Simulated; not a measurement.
CH4MgNO at 2 levels of theory: results, times and hardware

CH4MgNO has 8 atoms, and is taken here with a charge of −1 and with spin multiplicity 1. A run at the r²SCAN-D4/def2-SVPD level (116 basis functions) finished in 2.2 s, on 2 threads of an Arm Neoverse V1. Every run below took under ten seconds.

Neighbour distances include: Mg–O 1.81 Å, Mg–N 1.96 Å, Mg–C 2.24 Å, C–O 1.37 Å. Single points, computed with an electronic-structure code. Hardware for each run: 2 threads of an Arm Neoverse V1.

Method     Basis                      Energy (hartree)  Wall time  Notes
r²SCAN-D4  def2-SVPD (116 functions)  −370.29826        2.2 s      no search from other starts
HF         STO-3G (28 functions)      −364.28253        0.10 s

No cost ratio is given, since the runs differ in settings.

The r²SCAN-D4/def2-SVPD run was launched with:
    dft run input.yaml --threads 2 --pin off --max-ram 4350MiB --events-out events.jsonl --progress --plain --runs-dir runs

Times are wall-clock times, each measured once on a host shared with other jobs, which makes it rough. The times of the program are those of a development build of December 2026. Unless noted, its times include a search for a lower state from other starts. The results hold for the settings shown, and need not be converged.
